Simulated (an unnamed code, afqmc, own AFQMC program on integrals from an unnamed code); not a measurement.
# BSiH3: results and run times by method

BSiH3 has 5 atoms, and is taken here as neutral and with spin multiplicity 3, which need not be its ground state. A run at the CCSDT(Q)/cc-pVTZ level (106 basis functions) needed 39 s in the unnamed code, on one NVIDIA H100 GPU and 2 threads of an AMD EPYC 7R13 (Zen 3). Every run below took under ten minutes.

Neighbour distances: B–Si 1.82 Å, Si–H 1.71 Å, B–H 1.18 to 1.32 Å. Single points, run with the unnamed code. Settings: unrestricted.

| Method | Basis | Energy (hartree) | Correlation energy (hartree) | Dipole (D) | Wall time | Hardware | Notes |
| --- | --- | --- | --- | --- | --- | --- | --- |
| BLYP | cc-pVTZ (106 functions) | −315.94898 | – | – | 2.0 s | 1 × NVIDIA H100 + 2 threads, AMD EPYC 7R13 (Zen 3) |  |
| PBE | cc-pVTZ (106 functions) | −315.77639 | – | – | 4.3 s | 1 × NVIDIA H100 + 2 threads, AMD EPYC 7R13 (Zen 3) |  |
| r²SCAN | cc-pVTZ (106 functions) | −315.92622 | – | 0.78 | 5.5 s | 1 × NVIDIA H100 + 2 threads, AMD EPYC 7R13 (Zen 3) | also forces |
| HF | cc-pVTZ (106 functions) | −315.19041 | – | – | 4.1 s | 1 thread, AMD EPYC 7R13 (Zen 3) |  |
| B3LYP | cc-pVTZ (106 functions) | −315.99470 | – | – | 4.6 s | 1 × NVIDIA H100 + 2 threads, AMD EPYC 7R13 (Zen 3) |  |
| PBE0 | cc-pVTZ (106 functions) | −315.80978 | – | 0.77 | 4.3 s | 1 × NVIDIA H100 + 2 threads, AMD EPYC 7R13 (Zen 3) | also forces |
| ωB97M-V | cc-pVTZ (106 functions) | −315.91618 | – | 0.71 | 6.5 s | 1 × NVIDIA H100 + 2 threads, AMD EPYC 7R13 (Zen 3) | also forces |
| B2PLYP | cc-pVTZ (106 functions) | −315.81078 | – | – | 2.2 s | 1 × NVIDIA H100 + 2 threads, AMD EPYC 7R13 (Zen 3) | 6 frozen orbitals |
| MP2 | def2-QZVPP (217 functions) | −315.41424 | −0.21588 | – | 31 s | 1 thread, Arm Neoverse V1 | 6 frozen orbitals |
| RPA@PBE | cc-pVTZ (106 functions) | −315.59045 | −0.42381 | – | 3.7 s | 1 × NVIDIA H100 + 2 threads, AMD EPYC 7R13 (Zen 3) | 6 frozen orbitals |
| CCSD(T) | cc-pVTZ (106 functions) | −315.44111 | −0.25069 | – | 9.5 s | 1 × NVIDIA H100 + 2 threads, AMD EPYC 7R13 (Zen 3) | 6 frozen orbitals; also forces |
| CCSDT(Q) | cc-pVTZ (106 functions) | −315.44333 | −0.25291 | – | 39 s | 1 × NVIDIA H100 + 2 threads, AMD EPYC 7R13 (Zen 3) | 6 frozen orbitals |

No ratio to PBE/cc-pVTZ is drawn for the higher levels, because of different hardware or settings or searches for a lower state. CCSDT(Q)/cc-pVTZ lies 2.22 millihartree below CCSD(T)/cc-pVTZ.

The geometry is the same as above. Single point, computed with afqmc (an in-house AFQMC program). Settings: cc-pVDZ (47 functions); unrestricted; 10 correlated electrons; integrals made beforehand. AFQMC/HF (phaseless, with the HF trial state; statistical error 2.08 millihartree) result: energy −315.37882 hartree.

The CCSDT(Q)/cc-pVTZ run was launched with `dft run in.yaml --threads 2 --pin off --events-out ev --progress --plain --max-ram 16896MiB --backend cuda --devices 0, --max-vram 18GiB`.

Each time is the wall time of a single run on a host shared with other jobs, which makes it rough. Other jobs may have used the GPU too. The times of the unnamed code are those of a development build of December 2026. Unless noted, its times include a search for a lower state from other starts. Results belong to these settings; their convergence is not shown here.
